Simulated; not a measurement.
LaTaO4: results and run times by method

The system is a crystal of composition LaTaO4. A relaxation of cell and atoms at the r²SCAN+rVV10 level (6 atoms, 6×6×4 k mesh) finished in 2.3 min, on 2 threads of an Intel Xeon at 2.5 GHz (Skylake/Cascade Lake).

Starting cell: 6 atoms, space group P4/mmm, edges of 3.609, 3.609 and 5.534 Å, angles of 90°, 12.01 Å³ per atom. Relaxation of cell and atoms, computed with an electronic-structure code. Settings: plane waves to 500 eV with PAW; a 6×6×4 k mesh; no spin polarisation. r²SCAN+rVV10 took 2.3 min on 2 threads of an Intel Xeon at 2.5 GHz (Skylake/Cascade Lake). Result: relaxed volume 12.11 Å³/atom, gap 1.90 eV.

Starting cell: 6 atoms, space group P4/mmm, edges of 3.852, 3.852 and 5.543 Å, angles of 90°, 13.70 Å³ per atom. Relaxation of cell and atoms, computed with an electronic-structure code. Settings: plane waves to 420 eV with PAW; a 6×6×4 k mesh; no spin polarisation. PBEsol took 63 s on 2 threads of an Intel Xeon at 2.5 GHz (Skylake/Cascade Lake). Result: relaxed volume 12.01 Å³/atom, gap 1.51 eV.

The r²SCAN+rVV10 run was launched with:
    dft run input.yaml --threads 2 --pin off --max-ram 2211MiB --backend cpu --events-out ev --progress --plain --runs-dir out

Each time is the wall time of a single run on a host shared with other jobs, which makes it rough. The times of the program are those of a development build of December 2026. Gaps are read on the k mesh, which can miss the band edges. The results hold for the settings shown, and need not be converged.
